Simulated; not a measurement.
# How long does r²SCAN take for NaIr3InAl3?

The system is a crystal of composition NaIr3InAl3. A run at the r²SCAN level (8 atoms, 6×6×6 k mesh) needed 17 s, on 1 thread of an Intel Xeon Platinum 8488C (Sapphire Rapids).

Starting cell: 8 atoms, space group R-3m, edges of 5.437 Å, angles of 66.5°, 16.21 Å³ per atom. Relaxation of cell and atoms, run with an electronic-structure code. Settings: plane waves to 420 eV with PAW; a 6×6×6 k mesh; no spin polarisation. PBE took 33 s on 1 thread of an Intel Xeon Platinum 8488C (Sapphire Rapids). Result: relaxed volume 16.13 Å³/atom, no gap.

Another cell: 8 atoms, space group R-3m, edges of 5.430 Å, angles of 66.5°, 16.13 Å³ per atom. Single point with forces and stress, run with an electronic-structure code. Settings: plane waves to 500 eV with PAW; a 6×6×6 k mesh; no spin polarisation. r²SCAN took 17 s on 1 thread of an Intel Xeon Platinum 8488C (Sapphire Rapids). Result: no gap, pressure −3.6 GPa.

The r²SCAN run was launched with `dft run input.yaml --threads 1 --pin off --max-ram 2560MiB --backend cpu --events-out ev --progress --plain --runs-dir out`.

Times are wall-clock times, each measured once on a shared host, where other jobs can slow it. The program was a development build of December 2026, and later builds may differ in speed. The results hold for the settings shown, and need not be converged.
